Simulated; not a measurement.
# The cost of calculations on BaF2

The system is a crystal of composition BaF2. A relaxation of cell and atoms at the r²SCAN level (6 atoms, 4×4×4 k mesh) took 51 s, on 1 thread of a virtual AMD Turin (Zen 5). Every run below took under a minute.

Starting cell: 6 atoms, space group Pn-3m, edges of 5.044 Å, angles of 90°, 21.39 Å³ per atom. Relaxations of cell and atoms, run with an electronic-structure code. Settings: a 4×4×4 k mesh; no spin polarisation.

| Method | Basis | Relaxed volume (Å³/atom) | Gap (eV) | Wall time | Hardware |
| --- | --- | --- | --- | --- | --- |
| PBE | PAW, 420 eV | 30.37 | 5.27 | 31 s | 1 thread, Arm Neoverse V1 |
| r²SCAN | PAW, 500 eV | 29.92 | 5.90 | 51 s | 1 thread, virtual AMD Turin (Zen 5) |

No cost ratio is given, since the runs differ in hardware and settings.

The r²SCAN run was launched with `dft run input.yaml --threads 1 --pin off --max-ram 3072MiB --backend cpu --events-out ev --progress --plain --runs-dir out`.

Times are wall-clock times, each measured once on a shared host, where other jobs can slow it. The program was a development build of December 2026, and later builds may differ in speed. Gaps are read on the k mesh, which can miss the band edges. Results belong to these settings; their convergence is not shown here.
